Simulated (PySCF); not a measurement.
# Timings for C6H8FN: BHandHLYP and B3LYP

C6H8FN (SMILES CC(C=CC#N)CF) has 16 atoms, and is taken here as neutral and with spin multiplicity 1. An NMR calculation at the B3LYP/pcSseg-1 level (176 basis functions) finished in 23 s in PySCF, on 1 thread of an Arm Neoverse V1.

Neighbour distances: C–F 1.37 Å, C–N 1.15 Å, C–C 1.33 to 1.53 Å, C–H 1.08 to 1.10 Å. NMR calculation, run with PySCF 2.14.0 (with in-house routines). Settings: pcSseg-1 (176 functions); density fitting. B3LYP took 23 s on 1 thread of an Arm Neoverse V1. Result: mean C shielding 90.0 ppm, mean H shielding 28.37 ppm, HOMO–LUMO gap 6.19 eV.

The geometry is the same as above. Single point, computed with PySCF 2.14.0 (with in-house routines). Settings: 6-311G** (192 functions); density fitting; continuum solvent, chloroform. BHandHLYP took 14 s on 1 thread of an Arm Neoverse V1. Result: energy −387.90339 hartree, HOMO–LUMO gap 8.74 eV, dipole 6.09 D.

Each time is the wall time of a single run on a shared host, where other jobs can slow it. Results belong to these settings; their convergence is not shown here.
